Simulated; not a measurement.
The cost of calculations on Al32P32O

The system is a supercell of composition Al32P32O with a charge of +1 per cell. A run at the HSE06 level (65 atoms, 1×1×1 shifted k mesh) needed 23 s, on one NVIDIA GB200 GPU and 8 threads of an Arm Neoverse V2.

Cell: 65 atoms, edges of 10.940 Å, angles of 90°, 20.14 Å³ per atom. Single point with forces, populations and analysis of states, computed with an electronic-structure code. Settings: plane waves to 420 eV with PAW; a 1×1×1 shifted k mesh; spin-polarised; symmetry off. HSE06 took 23 s on one NVIDIA GB200 GPU and 8 threads of an Arm Neoverse V2. Result: gap 0.21 eV, largest force 0.387 eV/Å, net moment 1.00 μB.

At one k point in this cell, the results of HSE06 may be off.

Starting cell: 65 atoms, edges of 10.940 Å, angles of 90°, 20.14 Å³ per atom. Its atoms' positions may differ from those above. Relaxation of the atoms, run with an electronic-structure code. Further output: populations. Settings: plane waves to 420 eV with PAW; a 1×1×1 shifted k mesh; spin-polarised; symmetry off. PBEsol took 8.8 s on one NVIDIA GB200 GPU and 8 threads of an Arm Neoverse V2. Result: gap 0.02 eV, net moment 1.00 μB.

The HSE06 run was launched with:
    dft run in.yaml --threads 8 --pin off --max-ram 118750MiB --runs-dir r --events-out ev --progress --plain --backend cuda --devices 0, --max-vram 170GiB

Each time is the wall time of a single run on a shared host, where other jobs can slow it. Other jobs may have used the GPU too. The program was a development build of December 2026, and later builds may differ in speed. With spin, its times can include a search for a lower state. Gaps lie between the cell's highest filled and lowest empty level on the k mesh. The results hold for the settings shown, and need not be converged.
